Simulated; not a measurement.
# C6N6Os at 5 levels of theory: results, times and hardware

C6N6Os has 13 atoms, and is taken here with a charge of −4 and with spin multiplicity 3, which need not be its ground state. A run at the MP2/def2-SVPD level (275 basis functions) finished in 22 s, on 6 threads of an Intel Xeon at 2.7 GHz, building on an earlier run. Every run below took under a minute.

Neighbour distances: Os–C 2.03 to 2.08 Å, C–N 1.19 to 1.20 Å. No bond of normal length joins C5N5Os and CN, which come within 13.18 Å. Single points, computed with an electronic-structure code. Settings: unrestricted; no search from other starts; core potential; started from an earlier run. Each one ran with 6 threads of an Intel Xeon at 2.7 GHz.

| Method | Basis | Energy (hartree) | Correlation energy (hartree) | Wall time | Notes |
| --- | --- | --- | --- | --- | --- |
| PBE-D4 | def2-TZVPD (487 functions) | −647.28663 | – | 11 s |  |
| revPBE-D4 | def2-TZVPD (487 functions) | −647.85793 | – | 12 s |  |
| r²SCAN-D4 | def2-TZVPD (487 functions) | −647.60318 | – | 22 s |  |
| PBE0-D4 | def2-TZVPD (487 functions) | −647.18937 | – | 25 s |  |
| MP2 | def2-SVPD (275 functions) | −645.25069 | −2.20101 | 22 s | 12 frozen orbitals |

No ratio to PBE-D4/def2-TZVPD is drawn for r²SCAN-D4/def2-TZVPD, PBE0-D4/def2-TZVPD or MP2/def2-SVPD, because of different settings or a start from an earlier run. The highest filled level lies above zero in at least one run, where the extra charge is then held only by the finite basis. ⟨S²⟩ of the unrestricted determinant reaches 2.20, against 2.00 for a pure spin state.

The MP2/def2-SVPD run was launched with `dft run in.yaml --threads 6 --pin off --events-out ev --progress --plain --max-ram 7833MiB`.

Each time is the wall time of a single run on a host shared with other jobs, which makes it rough. The program was a development build of December 2026, and later builds may differ in speed. Results belong to these settings; their convergence is not shown here.
